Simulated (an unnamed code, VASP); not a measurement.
# InBi at 7 levels of theory: results, times and hardware

The system is a crystal of composition InBi. A run at the HSE06 level (2 atoms, 4×4×4 k mesh) finished in 28 s in the unnamed code, on 2 threads of an Arm Neoverse N1.

Cell: 2 atoms, space group F-43m, edges of 4.785 Å, angles of 60°, 38.74 Å³ per atom. Single points with forces and stress, run with the unnamed code. Settings: no spin polarisation.

| Method | Basis | k mesh | Gap (eV) | Pressure (GPa) | Wall time | Hardware | Notes |
| --- | --- | --- | --- | --- | --- | --- | --- |
| PBE | all-electron LAPW | 7×7×7 | none | 1.3 | 19 s | 1 thread, Arm Neoverse V1 |  |
| RPBE | all-electron LAPW | 7×7×7 | none | 2.5 | 21 s | 1 thread, Arm Neoverse V1 |  |
| r²SCAN | PAW, 500 eV | 7×7×7 | none | −0.1 | 17 s | 2 threads, Arm Neoverse V2 | also bands on a path and band characters |
| HSE06 | PAW, 420 eV | 4×4×4 | none | 0.1 | 28 s | 2 threads, Arm Neoverse N1 | also DOS and fields on a grid |
| PBE0 | PAW, 420 eV | 4×4×4 | none | −0.1 | 31 s | 2 threads, Arm Neoverse N1 | also DOS and fields on a grid |

No ratio to PBE is drawn for r²SCAN, HSE06 or PBE0, since the runs differ in hardware and settings.

The starting cell is the same as above. Relaxations of cell and atoms, run with VASP 6.6.1. Settings: plane waves to 600 eV with PAW (Bi_d, In_d); no spin polarisation.

| Method | k mesh | Relaxed volume (Å³/atom) | Gap (eV) |
| --- | --- | --- | --- |
| LDA | 10×10×10 | 36.77 | none |
| r²SCAN+rVV10 | 7×7×7 | 37.96 | none |

Starting cell: 2 atoms, space group F-43m, edges of 4.781 Å, angles of 60°, 38.64 Å³ per atom. Relaxation of cell and atoms, run with the unnamed code. Settings: plane waves to 420 eV with PAW; a 4×4×4 k mesh; no spin polarisation. HSE06 took 47 s on 2 threads of an Arm Neoverse V1. Result: relaxed volume 38.85 Å³/atom, no gap.

The HSE06 (single point) run was launched with `dft run input.yaml --threads 2 --pin off --max-ram 5632MiB --backend cpu --events-out ev --progress --plain --runs-dir out`.

Times are wall-clock times, each measured once on a host shared with other jobs, which makes it rough. The times of the unnamed code are those of a development build of December 2026. Results belong to these settings; their convergence is not shown here.
